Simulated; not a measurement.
# Timings for Mg31SnS32: PBEsol and HSE06

The system is a supercell of composition Mg31SnS32 with a charge of +1 per cell. A run at the HSE06 level (64 atoms, 1×1×1 shifted k mesh) needed 26 s, on one NVIDIA GB200 GPU and 8 threads of an Arm Neoverse V2. Every run below took under a minute.

Cell: 64 atoms, edges of 10.364 Å, angles of 90°, 17.39 Å³ per atom. Single point with forces, populations and analysis of states, run with an electronic-structure code. Settings: plane waves to 420 eV with PAW; a 1×1×1 shifted k mesh; spin-polarised; symmetry off. HSE06 took 26 s on one NVIDIA GB200 GPU and 8 threads of an Arm Neoverse V2. Result: largest force 0.041 eV/Å.

At one k point in this cell, the results of HSE06 may be off.

Another structure of this composition, at the start: 64 atoms, edges of 11.303 Å, angles of 90°, 22.56 Å³ per atom. Relaxation of the atoms, run with an electronic-structure code. Further output: populations. Settings: plane waves to 420 eV with PAW; a 1×1×1 shifted k mesh; spin-polarised; symmetry off. PBEsol took 7.7 s on one NVIDIA GB300 GPU and 8 threads of an Arm Neoverse V2. Result: gap 0.28 eV, net moment 1.00 μB.

The HSE06 run was launched with `dft run in.yaml --threads 8 --pin off --max-ram 118750MiB --runs-dir r --events-out ev --progress --plain --backend cuda --devices 0, --max-vram 170GiB`.

Each time is the wall time of a single run on a host shared with other jobs, which makes it rough. Other jobs may have used the GPU too. The program was a development build of December 2026, and later builds may differ in speed. With spin, its times can include a search for a lower state. Gaps lie between the cell's highest filled and lowest empty level on the k mesh. Results belong to these settings; their convergence is not shown here.
